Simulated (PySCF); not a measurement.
# What CAM-B3LYP and PBE0 cost for N2H3F3

N2H3F3 (SMILES F.F.F.N#N) has 8 atoms, and is taken here as neutral and with spin multiplicity 1. An NMR calculation at the PBE0/pcSseg-2 level (222 basis functions) finished in 22 s in PySCF, on 1 thread of an Arm Neoverse V1. Every run below took under a minute.

Neighbour distances: N–N 1.10 Å, F–H 0.94 Å. No bond of normal length joins N2, HF, HF and HF, which come within 1.64 Å. TDDFT calculation with polarisability, computed with PySCF 2.14.0 (with in-house routines). Settings: def2-SVPD (133 functions); density fitting. CAM-B3LYP (6 singlets and 2 triplets) took 13 s on 1 thread of an Arm Neoverse V1. Result: lowest singlet excitation 9.20 eV, HOMO–LUMO gap 12.79 eV.

The geometry is the same as above. NMR calculation with field gradients, run with PySCF 2.14.0 (with in-house routines). Settings: pcSseg-2 (222 functions); density fitting. PBE0 took 22 s on 1 thread of an Arm Neoverse V1. Result: mean H shielding 24.85 ppm, HOMO–LUMO gap 9.81 eV.

Times are wall-clock times, each measured once on a host shared with other jobs, which makes it rough. The results hold for the settings shown, and need not be converged.
